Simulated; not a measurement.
# The cost of calculations on Pb2Te4

Pb2Te4 has 6 atoms, and is taken here as neutral and with spin multiplicity 1. A run at the CCSD(T)/def2-SVP level (156 basis functions) took 2.8 min, on 4 threads of an Arm Neoverse V1, building on an earlier run. Every run below took under five minutes.

Neighbour distances: Pb–Te 2.93 to 3.13 Å, Te–Te 2.82 Å. Single points, run with an electronic-structure code. Settings: no search from other starts; core potential; started from an earlier run. Each one ran with 4 threads of an Arm Neoverse V1.
- BLYP-D4 (def2-TZVP, 300 functions): 8.0 s; energy −1457.91565 hartree, HOMO–LUMO gap 1.17 eV
- PBE-D4 (def2-TZVP, 300 functions; also forces): 9.0 s; energy −1458.20041 hartree, HOMO–LUMO gap 1.20 eV, dipole 1.09 D
- r²SCAN-D4 (def2-TZVP, 300 functions): 18 s; energy −1458.73433 hartree, HOMO–LUMO gap 1.45 eV
- HSE06-D4 (def2-TZVP, 300 functions): 19 s; energy −1458.18729 hartree, HOMO–LUMO gap 1.97 eV
- PBE0-D4 (def2-TZVP, 300 functions): 21 s; energy −1458.19322 hartree, HOMO–LUMO gap 2.69 eV
- CCSD(T) (def2-SVP, 156 functions; 24 frozen orbitals): 2.8 min; energy −1452.59209 hartree, correlation energy −0.72101 hartree

No ratio to PBE-D4/def2-TZVP is drawn for the higher levels, since the runs differ in settings.

The CCSD(T)/def2-SVP run was launched with `dft run in.yaml --threads 4 --pin off --events-out ev --progress --plain --max-ram 8704MiB`.

Each time is the wall time of a single run on a shared host, where other jobs can slow it. The program was a development build of December 2026, and later builds may differ in speed. Results belong to these settings; their convergence is not shown here.
